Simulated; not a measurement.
Li2CBiPO7 at 2 levels of theory: results, times and hardware

The system is a periodic cell of composition Li2CBiPO7. A run at the r²SCAN level (24 atoms, 5×4×3 k mesh) needed 3.6 min, on 1 thread of an Arm Neoverse V1. Every run below took under five minutes.

Cell: 24 atoms, space group P2_1/m, edges of 5.076, 6.893 and 9.171 Å, angles of 90°, 90.3° and 90°, 13.37 Å³ per atom. Single points with forces, stress, populations, fields on a grid and field gradients, computed with an electronic-structure code. Settings: a 5×4×3 k mesh; no spin polarisation. Hardware for each run: 1 thread of an Arm Neoverse V1.

Method  Basis        Gap (eV)  Pressure (GPa)  Largest force (eV/Å)  Wall time
PBE     PAW, 420 eV  3.84      0.0             0.303                 99 s
r²SCAN  PAW, 500 eV  4.33      −3.9            0.771                 3.6 min

No cost ratio is given, since the runs differ in settings.

The r²SCAN run was launched with:
    dft run input.yaml --threads 1 --pin off --max-ram 2560MiB --backend cpu --events-out ev --progress --plain --runs-dir out

Each time is the wall time of a single run on a shared host, where other jobs can slow it. The program was a development build of December 2026, and later builds may differ in speed. Gaps are read on the k mesh, which can miss the band edges. Results belong to these settings; their convergence is not shown here.
